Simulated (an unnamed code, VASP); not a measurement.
# The cost of calculations on MgS

The system is a crystal of composition MgS. A relaxation of cell and atoms at the r²SCAN+rVV10 level (4 atoms, 6×6×8 k mesh) needed 87 min in VASP, with 1 MPI rank on an Intel Xeon.

Starting cell: 4 atoms, space group Cmcm, edges of 7.455, 7.455 and 3.588 Å, angles of 118.7°, 118.7° and 27.5°, 20.02 Å³ per atom. Relaxation of cell and atoms, computed with VASP 6.6.1. Settings: plane waves to 660 eV with PAW (Mg, S); a 6×6×8 k mesh; no spin polarisation. r²SCAN+rVV10 took 87 min with 1 MPI rank on an Intel Xeon. Result: relaxed volume 19.95 Å³/atom, gap 3.61 eV.

The time of r²SCAN+rVV10 includes a first relaxation with PBE, which took 44 min.

Starting cell: 4 atoms, space group C2/m, edges of 5.264, 5.264 and 4.322 Å, angles of 108.7°, 108.7° and 38.8°, 17.67 Å³ per atom. Relaxation of cell and atoms, run with the unnamed code. Settings: plane waves to 420 eV with PAW; a 6×6×6 k mesh; no spin polarisation; PBEsol. Result: relaxed volume 20.02 Å³/atom, gap 2.98 eV.

Each step of the r²SCAN+rVV10 run was launched with `mpirun -np 1 vasp_std > vasp.out`.

Times are wall-clock times, each measured once on a shared host, where other jobs can slow it. The unnamed code was a development build of December 2026. Gaps are read on the k mesh, which can miss the band edges. The results hold for the settings shown, and need not be converged.
